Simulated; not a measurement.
CH3AlOSi at 3 levels of theory: results, times and hardware

CH3AlOSi has 7 atoms, and is taken here as neutral and with spin multiplicity 1. A run at the CCSD(T)/def2-TZVP level (154 basis functions) needed 18 s, on 2 threads of an Arm Neoverse V1. Every run below took under a minute.

Neighbour distances include: Al–Si 2.45 Å, Si–O 1.65 Å, Al–O 1.76 Å, Si–C 1.80 Å. Single points, run with an electronic-structure code. Each run used 2 threads of an Arm Neoverse V1.

Method     Basis                    Energy (hartree)  Wall time  Notes
r²SCAN-D4  def2-SVP (79 functions)  −646.68590        1.2 s      no search from other starts
HF         STO-3G (31 functions)    −637.51346        0.12 s

No cost ratio is given, since the runs differ in settings.

Another geometry was used too. Neighbour distances include: Al–Si 2.40 Å, Si–O 1.66 Å, Al–O 1.83 Å, Si–C 1.72 Å. Single point, computed with an electronic-structure code. Settings: def2-TZVP (154 functions). CCSD(T) (12 frozen orbitals) took 18 s on 2 threads of an Arm Neoverse V1. Result: energy −646.03303 hartree, correlation energy −0.62412 hartree.

The CCSD(T)/def2-TZVP run was launched with:
    dft run input.yaml --threads 2 --pin off --max-ram 4350MiB --events-out events.jsonl --progress --plain --runs-dir runs

Each time is the wall time of a single run on a shared host, where other jobs can slow it. The program was a development build of December 2026, and later builds may differ in speed. Unless noted, its times include a search for a lower state from other starts. The results hold for the settings shown, and need not be converged.
